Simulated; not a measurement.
What PBE and MP2 cost for Be9

Be9 has 9 atoms, and is taken here with a charge of +1 and with spin multiplicity 2. A run at the MP2/def2-TZVP level (171 basis functions) took 7.0 s, on 4 threads of an Arm Neoverse V1, building on an earlier run.

Neighbour distances: Be–Be 2.11 to 2.32 Å. Single points, computed with an electronic-structure code. Settings: unrestricted; no search from other starts. Each one ran with 4 threads of an Arm Neoverse V1.

Method   Basis                      Energy (hartree)  Correlation energy (hartree)  Wall time  Notes
PBE      def2-TZVP (171 functions)  −132.05405        –                             6.5 s      started from an earlier run; also forces
B97M-V   def2-TZVP (171 functions)  −132.55338        –                             17 s       started from an earlier run
r²SCAN   def2-TZVP (171 functions)  −132.24303        –                             21 s       started from an earlier run
HF       STO-3G (45 functions)      −129.55526        –                             0.40 s
PBE0     def2-TZVP (171 functions)  −132.09368        –                             12 s       started from an earlier run
r²SCANh  def2-TZVP (171 functions)  −132.23771        –                             23 s       started from an earlier run
ωB97X-V  def2-TZVP (171 functions)  −132.25738        –                             51 s       started from an earlier run
MP2      def2-TZVP (171 functions)  −131.90612        −0.63323                      7.0 s      no frozen orbitals; started from an earlier run

No ratio to PBE/def2-TZVP is drawn for the higher levels, since the runs differ in settings. ⟨S²⟩ of the unrestricted determinant reaches 1.72, against 0.75 for a pure spin state.

The MP2/def2-TZVP run was launched with:
    dft run in.yaml --threads 4 --pin off --events-out ev --progress --plain --max-ram 4787MiB

Each time is the wall time of a single run on a shared host, where other jobs can slow it. The program was a development build of December 2026, and later builds may differ in speed. Results belong to these settings; their convergence is not shown here.
